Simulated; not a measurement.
The cost of calculations on C4H7Br

C4H7Br (SMILES CCC=CBr) has 12 atoms, and is taken here as neutral and with spin multiplicity 1. A run at the CCSD(T)/def2-TZVPP level (270 basis functions) finished in 96 s, on 4 threads of an Intel Xeon 6975P-C (Granite Rapids).

Neighbour distances: C–Br 1.89 Å, C–C 1.32 to 1.53 Å, C–H 1.08 to 1.10 Å. Single points, computed with an electronic-structure code. Each run used 4 threads of an Intel Xeon 6975P-C (Granite Rapids).

Method     Basis                       Energy (hartree)  Correlation energy (hartree)  HOMO–LUMO gap (eV)  Dipole (D)  Wall time  Notes
BLYP-D4    def2-TZVPP (270 functions)  −2730.79293       –                             4.93                –           1.6 s
revPBE-D4  def2-TZVPP (270 functions)  −2730.59455       –                             4.98                –           1.8 s
B97M-V     def2-TZVPP (270 functions)  −2730.37659       –                             5.49                –           6.5 s
r²SCAN-D4  def2-TZVPP (270 functions)  −2730.72097       –                             5.39                1.73        4.0 s      also forces
HSE06-D4   def2-TZVPP (270 functions)  −2730.34238       –                             6.29                –           3.2 s
PBE0-D4    def2-TZVPP (270 functions)  −2730.34819       –                             7.06                –           2.9 s
ωB97X-V    def2-TZVPP (270 functions)  −2730.55231       –                             11.53               –           6.5 s
B2PLYP     def2-TZVPP (270 functions)  −2730.30058       –                             –                   –           6.0 s      13 frozen orbitals
MP2        def2-QZVPP (527 functions)  −2729.36900       −1.31195                      –                   –           26 s       13 frozen orbitals
RPA@PBE    def2-TZVPP (270 functions)  −2729.48034       −1.53301                      –                   –           4.6 s      13 frozen orbitals
CCSD(T)    def2-TZVPP (270 functions)  −2729.03454       −1.03397                      –                   –           96 s       13 frozen orbitals

At the same numerical settings on the same kind of machine, B2PLYP/def2-TZVPP took about 3.6 times as long as BLYP-D4/def2-TZVPP, RPA@PBE/def2-TZVPP about 2.8 times and CCSD(T)/def2-TZVPP about 58 times. No ratio to BLYP-D4/def2-TZVPP is drawn for r²SCAN-D4/def2-TZVPP or MP2/def2-QZVPP, since the runs differ in settings.

Each time is the wall time of a single run on a shared host, where other jobs can slow it. The times of the program are those of a development build of December 2026. Unless noted, its times include a search for a lower state from other starts. The results hold for the settings shown, and need not be converged.
